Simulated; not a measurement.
# Timings for Si48C48O: r²SCAN and HSE06

The system is a supercell of composition Si48C48O with a charge of +1 per cell. A run at the HSE06 level (97 atoms, 1×1×1 shifted k mesh) needed 31 s, on one NVIDIA GB200 GPU and 8 threads of an Arm Neoverse V2. Every run below took under a minute.

Cell: 97 atoms, edges of 9.234, 10.663 and 10.076 Å, angles of 90°, 10.23 Å³ per atom. Single points with forces, populations and analysis of states, computed with an electronic-structure code. Settings: a 1×1×1 shifted k mesh; spin-polarised; symmetry off. Each one ran with one NVIDIA GB200 GPU and 8 threads of an Arm Neoverse V2.

| Method | Basis | Gap (eV) | Largest force (eV/Å) | Net moment (μB) | Wall time |
| --- | --- | --- | --- | --- | --- |
| r²SCAN | PAW, 500 eV | 0.23 | 0.363 | 1.00 | 6.4 s |
| HSE06 | PAW, 420 eV | 0.72 | 0.980 | 1.00 | 31 s |

No ratio is drawn from the two times, since the runs differ in settings. At one k point in this cell, the results of HSE06 may be off.

The HSE06 run was launched with `dft run in.yaml --threads 8 --pin off --max-ram 118750MiB --runs-dir r --events-out ev --progress --plain --backend cuda --devices 0, --max-vram 170GiB`.

Times are wall-clock times, each measured once on a shared host, where other jobs can slow it. Other jobs may have used the GPU too. The program was a development build of December 2026, and later builds may differ in speed. With spin, its times can include a search for a lower state. Gaps lie between the cell's highest filled and lowest empty level on the k mesh. Results belong to these settings; their convergence is not shown here.
